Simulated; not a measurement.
# Timings for Al3H6F3: HF and r²SCAN

Al3H6F3 has 12 atoms, and is taken here as neutral and with spin multiplicity 3, which need not be its ground state. A run at the r²SCAN-D4/def2-SVP level (126 basis functions) needed 3.3 s, on 2 threads of an AMD EPYC 9R45 (Zen 5). Every run below took under ten seconds.

Neighbour distances: Al–Al 2.62 Å, Al–F 1.65 to 1.88 Å, Al–H 1.55 to 1.68 Å. Single points, run with an electronic-structure code. Settings: unrestricted. Each one ran with 2 threads of an AMD EPYC 9R45 (Zen 5).

| Method | Basis | Energy (hartree) | Wall time | Notes |
| --- | --- | --- | --- | --- |
| r²SCAN-D4 | def2-SVP (126 functions) | −1029.83708 | 3.3 s | no search from other starts |
| HF | STO-3G (48 functions) | −1014.60968 | 0.82 s |  |

No ratio is drawn from the two times, since the runs differ in settings.

The r²SCAN-D4/def2-SVP run was launched with `dft run input.yaml --threads 2 --pin off --max-ram 4350MiB --events-out events.jsonl --progress --plain --runs-dir runs`.

Times are wall-clock times, each measured once on a shared host, where other jobs can slow it. The program was a development build of December 2026, and later builds may differ in speed. Unless noted, its times include a search for a lower state from other starts. The results hold for the settings shown, and need not be converged.
